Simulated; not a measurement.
C2H10GeSn: results and run times by method

C2H10GeSn (SMILES [CH3][GeH]([CH3])[SnH3]) has 14 atoms, and is taken here as neutral and with spin multiplicity 1. A run at the CCSD(T)/def2-SVP level (136 basis functions) needed 62 s, on 2 threads of an Intel Xeon at 2.5 GHz (Skylake/Cascade Lake). Every run below took under five minutes.

Neighbour distances include: Sn–Ge 2.65 Å, Ge–C 1.99 Å, Sn–H 1.74 Å, Ge–H 1.56 Å. Single points, computed with an electronic-structure code. Settings: core potential. Each one ran with 2 threads of an Intel Xeon at 2.5 GHz (Skylake/Cascade Lake).

Method   Basis                       Energy (hartree)  Correlation energy (hartree)  HOMO–LUMO gap (eV)  Dipole (D)  Wall time  Notes
PBE0     def2-SVPD (190 functions)   −2372.84664       –                             7.26                1.38        29 s       also forces
MP2      def2-TZVPP (300 functions)  −2371.26614       −0.96298                      –                   –           23 s       15 frozen orbitals
CCSD(T)  def2-SVP (136 functions)    −2370.67002       −0.72863                      –                   –           62 s       15 frozen orbitals

No ratio to PBE0/def2-SVPD is drawn for MP2/def2-TZVPP or CCSD(T)/def2-SVP, since the runs differ in settings.

Another geometry was used too. Neighbour distances include: Sn–Ge 2.59 Å, Ge–C 1.97 Å, Sn–H 1.67 Å, Ge–H 1.52 Å. Single point, computed with an electronic-structure code. Settings: def2-SVP (136 functions); no search from other starts; core potential. r²SCAN-D4 took 4.5 s on 2 threads of an Intel Xeon at 2.5 GHz (Skylake/Cascade Lake). Result: energy −2373.21860 hartree.

The CCSD(T)/def2-SVP run was launched with:
    dft run input.yaml --threads 2 --pin off --max-ram 4350MiB --events-out events.jsonl --progress --plain --runs-dir runs

Each time is the wall time of a single run on a shared host, where other jobs can slow it. The times of the program are those of a development build of December 2026. Unless noted, its times include a search for a lower state from other starts. The results hold for the settings shown, and need not be converged.
